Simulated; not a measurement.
The cost of calculations on CAgO2

CAgO2 (SMILES [O][Ag-][C+]=O) has 4 atoms, and is taken here as neutral and with spin multiplicity 2. A run at the r²SCAN-D4/def2-SVP level (73 basis functions) finished in 5.1 s, on 1 thread of an Arm Neoverse V1.

Neighbour distances: Ag–O 1.80 Å, Ag–C 2.07 Å, C–O 1.14 Å. Single points, run with an electronic-structure code. Settings: unrestricted. Each run used 1 thread of an Arm Neoverse V1.

Method     Basis                    Energy (hartree)  Wall time  Notes
r²SCAN-D4  def2-SVP (73 functions)  −335.18765        5.1 s      no search from other starts; core potential
HF         STO-3G (42 functions)    −5331.59077       11 s

No ratio is drawn from the two times, since the runs differ in settings. ⟨S²⟩ of the unrestricted determinant reaches 1.79, against 0.75 for a pure spin state.

The r²SCAN-D4/def2-SVP run was launched with:
    dft run input.yaml --threads 1 --pin off --max-ram 2610MiB --events-out events.jsonl --progress --plain --runs-dir runs

Each time is the wall time of a single run on a shared host, where other jobs can slow it. The program was a development build of December 2026, and later builds may differ in speed. Unless noted, its times include a search for a lower state from other starts. The results hold for the settings shown, and need not be converged.
